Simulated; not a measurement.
# Timings for C5H4ClPS: HF and r²SCAN

C5H4ClPS (SMILES Sc1ccpc(Cl)c1) has 12 atoms, and is taken here as neutral and with spin multiplicity 1. A run at the r²SCAN-D4/def2-SVP level (144 basis functions) needed 5.4 s, on 2 threads of an Arm Neoverse V1.

Neighbour distances include: C–Cl 1.73 Å, C–S 1.76 Å, C–P 1.74 to 1.75 Å, C–C 1.38 to 1.39 Å. Single points, run with an electronic-structure code. Each one ran with 2 threads of an Arm Neoverse V1.
- r²SCAN-D4 (def2-SVP, 144 functions; no search from other starts): 5.4 s; energy −1391.96577 hartree, HOMO–LUMO gap 3.47 eV
- HF (STO-3G, 56 functions): 0.51 s; energy −1373.99169 hartree

No ratio is drawn from the two times, since the runs differ in settings.

The r²SCAN-D4/def2-SVP run was launched with `dft run input.yaml --threads 2 --pin off --max-ram 5220MiB --events-out events.jsonl --progress --plain --runs-dir runs`.

Each time is the wall time of a single run on a shared host, where other jobs can slow it. The times of the program are those of a development build of December 2026. Unless noted, its times include a search for a lower state from other starts. The results hold for the settings shown, and need not be converged.
